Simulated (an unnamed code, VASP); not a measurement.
# Timings for Sr2OsH6: r²SCAN

The system is a crystal of composition Sr2OsH6. A relaxation of cell and atoms at the r²SCAN+rVV10 level (9 atoms, 8×8×8 k mesh) finished in 53 s in the unnamed code, on 4 threads of an AMD EPYC 9R45 (Zen 5).

Starting cell: 9 atoms, space group Amm2, edges of 3.359, 8.443 and 8.443 Å, angles of 24.3°, 90° and 90°, 10.96 Å³ per atom. Relaxation of cell and atoms, run with the unnamed code. Settings: plane waves to 500 eV with PAW; an 8×8×8 k mesh; no spin polarisation. r²SCAN+rVV10 took 53 s on 4 threads of an AMD EPYC 9R45 (Zen 5). Result: relaxed volume 11.07 Å³/atom, no gap.

Another cell: 9 atoms, space group Amm2, edges of 3.358, 8.444 and 8.444 Å, angles of 24.3°, 90° and 90°, 10.96 Å³ per atom. Single point with forces, stress and fields on a grid, run with VASP 6.6.1. Settings: plane waves to 600 eV with PAW (H, Os, Sr_sv); a 6×6×6 k mesh; no spin polarisation; PBEsol, with 1 MPI rank on an Intel Xeon. Result: no gap, pressure 0.4 GPa, largest force 0.044 eV/Å.

The r²SCAN+rVV10 run was launched with `dft run input.yaml --threads 4 --pin off --max-ram 4608MiB --backend cpu --events-out ev --progress --plain --runs-dir out`.

Times are wall-clock times, each measured once on a host shared with other jobs, which makes it rough. The unnamed code was a development build of December 2026, and later builds may differ in speed. The results hold for the settings shown, and need not be converged.
